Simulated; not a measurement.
# CH3BClFO at 2 levels of theory: results, times and hardware

CH3BClFO has 8 atoms, and is taken here with a charge of −1 and with spin multiplicity 2. A run at the ωB97X-V/def2-SVPD level (137 basis functions) finished in 31 s, on 2 threads of an Arm Neoverse V2. Every run below took under a minute.

Neighbour distances include: B–Cl 1.75 Å, C–F 1.38 Å, B–O 1.35 Å, B–C 1.58 Å. Single points with forces, computed with an electronic-structure code. Settings: unrestricted. Hardware for each run: 2 threads of an Arm Neoverse V2.
- r²SCAN (6-31G, 55 functions): 9.5 s; energy −699.77843 hartree
- ωB97X-V (def2-SVPD, 137 functions): 31 s; energy −699.63890 hartree

No ratio is drawn from the two times, since the runs differ in settings.

The ωB97X-V/def2-SVPD run was launched with `dft run in.yaml --threads 2 --pin off --events-out ev --progress --plain --max-ram 4352MiB`.

Times are wall-clock times, each measured once on a shared host, where other jobs can slow it. The times of the program are those of a development build of December 2026. Unless noted, its times include a search for a lower state from other starts. Results belong to these settings; their convergence is not shown here.
